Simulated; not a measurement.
How long does full CI take for CNa?

CNa has 2 atoms, and is taken here with a charge of +1 and with spin multiplicity 3, which need not be its ground state. A run at the full CI/aug-cc-pVDZ level (50 basis functions) took 4.6 s, on 1 thread of an Arm Neoverse V1.

Neighbour distances: Na–C 2.28 Å. Single points, run with an electronic-structure code.

Method          Basis                       Energy (hartree)  Correlation energy (hartree)  Wall time  Hardware                    Notes
BLYP            aug-cc-pVDZ (50 functions)  −199.92591        –                             6.0 s      1 thread, Arm Neoverse V1   unrestricted
PBE             aug-cc-pVDZ (50 functions)  −199.75927        –                             5.5 s      1 thread, Arm Neoverse V1   unrestricted
r²SCAN          aug-cc-pVDZ (50 functions)  −199.88684        –                             12 s       1 thread, Arm Neoverse V1   unrestricted
HF              aug-cc-pVDZ (50 functions)  −199.36015        –                             0.57 s     1 thread, Arm Neoverse V1   unrestricted
B3LYP           aug-cc-pVDZ (50 functions)  −199.95079        –                             2.9 s      1 thread, Arm Neoverse V1   unrestricted
PBE0            aug-cc-pVDZ (50 functions)  −199.78639        –                             2.7 s      1 thread, Arm Neoverse V1   unrestricted
ωB97M-V         aug-cc-pVDZ (50 functions)  −199.91347        –                             15 s       1 thread, Arm Neoverse V1   unrestricted
B2PLYP          aug-cc-pVDZ (50 functions)  −199.78891        –                             2.6 s      1 thread, Arm Neoverse V1   6 frozen orbitals; unrestricted
RPA@PBE         aug-cc-pVDZ (50 functions)  −199.49026        −0.13618                      6.0 s      1 thread, Arm Neoverse V1   6 frozen orbitals; unrestricted
SC-NEVPT2(4,6)  6-31G (22 functions)        −199.37574        –                             0.87 s     1 thread, Arm Neoverse V1   frozen core; restricted open-shell
CCSD(T)         aug-cc-pVDZ (50 functions)  −199.43573        −0.07557                      2.4 s      1 thread, Arm Neoverse V1   6 frozen orbitals; unrestricted
CCSD(T)         def2-QZVPP (115 functions)  −199.46469        −0.09158                      8.5 s      4 threads, Arm Neoverse V1  6 frozen orbitals; unrestricted
CCSDT(Q)        aug-cc-pVDZ (50 functions)  −199.43613        −0.07598                      11 s       1 thread, Arm Neoverse V1   6 frozen orbitals; unrestricted
full CI         aug-cc-pVDZ (50 functions)  −199.43608        –                             4.6 s      1 thread, Arm Neoverse V1   6 frozen orbitals; restricted open-shell

No ratio to PBE/aug-cc-pVDZ is drawn for the higher levels, because of different hardware or settings or searches for a lower state. CCSDT(Q)/aug-cc-pVDZ lies 0.40 millihartree below CCSD(T)/aug-cc-pVDZ.

The full CI/aug-cc-pVDZ run was launched with:
    dft run in.yaml --threads 1 --pin off --events-out ev --progress --plain --max-ram 2393MiB

Each time is the wall time of a single run on a host shared with other jobs, which makes it rough. The program was a development build of December 2026, and later builds may differ in speed. Unless noted, its times include a search for a lower state from other starts. Results belong to these settings; their convergence is not shown here.
